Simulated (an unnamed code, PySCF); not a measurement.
# Timings for BHSCl: PBE, full CI and more

BHSCl (SMILES S[B]Cl) has 4 atoms, and is taken here as neutral and with spin multiplicity 4, which need not be its ground state. A run at the full CI/STO-3G level (24 basis functions) finished in 3.6 s in the unnamed code, on 1 thread of an Arm Neoverse V1. Every run below took under five minutes.

Neighbour distances: B–Cl 1.72 Å, B–S 1.77 Å, S–H 1.34 Å. Single points, run with the unnamed code. Settings: STO-3G (24 functions); unrestricted. Each one ran with 1 thread of an Arm Neoverse V1.

| Method | Energy (hartree) | Correlation energy (hartree) | Wall time | Notes |
| --- | --- | --- | --- | --- |
| PBE | −873.45179 | – | 2.1 s |  |
| SVWN5 | −870.65677 | – | 1.4 s |  |
| r²SCAN | −873.85382 | – | 7.2 s |  |
| HF | −872.53167 | – | 0.20 s |  |
| B3LYP | −873.87375 | – | 2.2 s |  |
| PBE0 | −873.58755 | – | 2.1 s |  |
| ωB97M-V | −873.94584 | – | 29 s |  |
| B2PLYP | −873.51088 | – | 2.5 s | 11 frozen orbitals |
| MP2 | −872.56750 | −0.03583 | 0.20 s | 11 frozen orbitals |
| RPA@PBE | −872.62788 | −0.13556 | 2.7 s | 11 frozen orbitals |
| CCSD(T) | −872.58483 | −0.05316 | 0.34 s | 11 frozen orbitals |
| CCSDT | −872.58507 | −0.05340 | 1.2 s | 11 frozen orbitals |
| CCSDT(Q) | −872.58505 | −0.05339 | 1.6 s | 11 frozen orbitals |
| CCSDTQ | −872.58504 | −0.05337 | 76 s | 11 frozen orbitals |
| full CI | −872.58502 | – | 3.6 s | 11 frozen orbitals |

No ratio to PBE is drawn for the higher levels, because of different settings or searches for a lower state. CCSDTQ lies 0.21 millihartree below CCSD(T).

The geometry is the same as above. Single points, run with PySCF 2.14.0. Settings: STO-6G (24 functions); unrestricted. Each one ran with 1 thread of an Arm Neoverse V1.

| Method | Energy (hartree) | Correlation energy (hartree) | Dipole (D) | Notes |
| --- | --- | --- | --- | --- |
| PBE | −880.15396 | – | 4.15 |  |
| B3LYP | −880.57448 | – | 4.80 |  |
| B2PLYP | −880.19512 | – | – | 11 frozen orbitals |
| MP2 | −879.22170 | −0.03604 | – | 11 frozen orbitals |
| CISD | −879.23732 | −0.05167 | – | 11 frozen orbitals |
| CCSD(T) | −879.23922 | −0.05356 | – | 11 frozen orbitals |
| CCSDT | −879.23946 | −0.05380 | – | 11 frozen orbitals |

CCSDT lies 0.24 millihartree below CCSD(T).

The full CI/STO-3G run was launched with `dft run input.yaml --threads 1 --pin off --max-ram 2610MiB --events-out events.jsonl --progress --plain --runs-dir runs`.

Each time is the wall time of a single run on a host shared with other jobs, which makes it rough. The times of the unnamed code are those of a development build of December 2026. Unless noted, its times include a search for a lower state from other starts. Results belong to these settings; their convergence is not shown here.
